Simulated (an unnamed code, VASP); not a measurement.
# What r²SCAN cost for MgAgH3

The system is a crystal of composition MgAgH3. A relaxation of cell and atoms at the r²SCAN+rVV10 level (5 atoms, 6×6×6 k mesh) finished in 9.9 s in the unnamed code, on 2 threads of an Arm Neoverse V2.

Starting cell: 5 atoms, space group Pm-3m, edges of 3.719 Å, angles of 90°, 10.29 Å³ per atom. Relaxation of cell and atoms, computed with the unnamed code. Settings: plane waves to 500 eV with PAW; a 6×6×6 k mesh; no spin polarisation. r²SCAN+rVV10 took 9.9 s on 2 threads of an Arm Neoverse V2. Result: relaxed volume 10.37 Å³/atom, no gap.

The cell is the same as at the start above. Single point, run with VASP 6.6.1. Settings: plane waves to 520 eV with PAW (Ag, H, Mg); a 6×6×6 k mesh; no spin polarisation; PBEsol, with 1 MPI rank on an Intel Xeon Platinum 8375C (Ice Lake). Result: no gap, pressure −0.3 GPa.

The r²SCAN+rVV10 run was launched with `dft run input.yaml --threads 2 --pin off --max-ram 2211MiB --backend cpu --events-out ev --progress --plain --runs-dir out`.

Each time is the wall time of a single run on a shared host, where other jobs can slow it. The unnamed code was a development build of December 2026, and later builds may differ in speed. The results hold for the settings shown, and need not be converged.
